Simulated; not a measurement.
# Hf10Si10: results and run times by method

The system is a slab of composition Hf10Si10. A relaxation of the atoms at the r²SCAN level (20 atoms, 9×5×1 k mesh) finished in 30 min, on 2 threads of an Intel Xeon Platinum 8175M (Skylake).

Starting cell: 20 atoms, edges of 3.775, 6.863 and 26.745 Å, angles of 90°. Relaxation of the atoms, run with an electronic-structure code. Further output: fields on a grid. Settings: plane waves to 500 eV with PAW; a 9×5×1 k mesh; no spin polarisation. r²SCAN took 30 min on 2 threads of an Intel Xeon Platinum 8175M (Skylake). Result: no gap.

Another structure of this composition, at the start: 20 atoms, edges of 3.754, 5.201 and 32.645 Å, angles of 90°. Relaxation of the atoms, computed with an electronic-structure code. Further output: fields on a grid. Settings: plane waves to 420 eV with PAW; a 9×7×1 k mesh; no spin polarisation. PBE-D3(BJ) took 16 min on 4 threads of an Arm Neoverse V1. Result: no gap.

The r²SCAN run was launched with `dft run input.yaml --threads 2 --pin off --max-ram 5120MiB --backend cpu --events-out ev --progress --plain --runs-dir out`.

Times are wall-clock times, each measured once on a shared host, where other jobs can slow it. The times of the program are those of a development build of December 2026. Results belong to these settings; their convergence is not shown here.
